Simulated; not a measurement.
# How long does r²SCAN take for CH5BeNS?

CH5BeNS has 9 atoms, and is taken here as neutral and with spin multiplicity 1. A run at the r²SCAN-D4/def2-SVP level (80 basis functions) finished in 1.4 s, on 2 threads of an AMD EPYC 7R43 (Zen 3). Every run below took under ten seconds.

Neighbour distances include: C–S 1.63 Å, Be–S 2.12 Å, C–N 1.32 Å, N–H 1.01 Å. Single points, computed with an electronic-structure code. Each one ran with 2 threads of an AMD EPYC 7R43 (Zen 3).

| Method | Basis | Energy (hartree) | Wall time | Notes |
| --- | --- | --- | --- | --- |
| r²SCAN-D4 | def2-SVP (80 functions) | −508.45886 | 1.4 s | no search from other starts |
| HF | STO-3G (29 functions) | −501.62140 | 0.18 s |  |

No ratio is drawn from the two times, since the runs differ in settings.

The r²SCAN-D4/def2-SVP run was launched with `dft run input.yaml --threads 2 --pin off --max-ram 4350MiB --events-out events.jsonl --progress --plain --runs-dir runs`.

Each time is the wall time of a single run on a shared host, where other jobs can slow it. The times of the program are those of a development build of December 2026. Unless noted, its times include a search for a lower state from other starts. Results belong to these settings; their convergence is not shown here.
